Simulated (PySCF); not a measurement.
# The cost of calculations on C5H2F10

C5H2F10 (SMILES FC(C(F)(F)F)C(F)(F)C(F)C(F)(F)F) has 17 atoms, and is taken here as neutral and with spin multiplicity 1. An NMR calculation at the PBE0/pcSseg-1 level (265 basis functions) took 70 s in PySCF, on 1 thread of an Arm Neoverse V1. Every run below took under five minutes.

Neighbour distances: C–F 1.32 to 1.36 Å, C–C 1.54 to 1.55 Å, C–H 1.10 Å. NMR calculation, computed with PySCF 2.14.0 (with in-house routines). Settings: pcSseg-1 (265 functions); density fitting. PBE0 took 70 s on 1 thread of an Arm Neoverse V1. Result: mean C shielding 73.4 ppm, mean H shielding 26.32 ppm, HOMO–LUMO gap 10.72 eV.

Another geometry was used too. Neighbour distances: C–F 1.32 to 1.35 Å, C–C 1.55 Å, C–H 1.10 Å. Single point, run with PySCF 2.14.0 (with in-house routines). Settings: def2-SVP (220 functions); density fitting. BHandHLYP took 22 s on 1 thread of an Arm Neoverse V1. Result: energy −1188.76756 hartree, HOMO–LUMO gap 13.42 eV, dipole 2.78 D.

Times are wall-clock times, each measured once on a host shared with other jobs, which makes it rough. The results hold for the settings shown, and need not be converged.
